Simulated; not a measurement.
# Timings for TmCl6: PBE, MP2 and more

TmCl6 has 7 atoms, and is taken here with a charge of −3 and with spin multiplicity 3, which need not be its ground state. A run at the MP2/def2-SVP level (189 basis functions) finished in 1.7 min, on 4 threads of an Arm Neoverse V2, building on an earlier run.

Neighbour distances: Tm–Cl 2.70 to 2.71 Å. Single points, run with an electronic-structure code. Settings: unrestricted; no search from other starts; core potential; started from an earlier run. Each run used 4 threads of an Arm Neoverse V2.

| Method | Basis | Energy (hartree) | Correlation energy (hartree) | Wall time | Notes |
| --- | --- | --- | --- | --- | --- |
| PBE-D4 | def2-SVP (189 functions) | −3845.37981 | – | 56 s |  |
| r²SCAN-D4 | def2-TZVP (318 functions) | −3846.73575 | – | 7.3 min | also forces |
| PBE0-D4 | def2-SVP (189 functions) | −3845.33073 | – | 88 s |  |
| PBE-QIDH | def2-TZVP (318 functions) | −3845.06709 | – | 9.3 min | 34 frozen orbitals |
| MP2 | def2-SVP (189 functions) | −3840.81327 | −1.92939 | 1.7 min | 34 frozen orbitals |

No ratio to PBE-D4/def2-SVP is drawn for the higher levels, because of different settings or a start from an earlier run. The highest filled level lies above zero in at least one run, where the extra charge is then held only by the finite basis.

The MP2/def2-SVP run was launched with `dft run in.yaml --threads 4 --pin off --events-out ev --progress --plain --max-ram 6963MiB`.

Each time is the wall time of a single run on a shared host, where other jobs can slow it. The program was a development build of December 2026, and later builds may differ in speed. The results hold for the settings shown, and need not be converged.
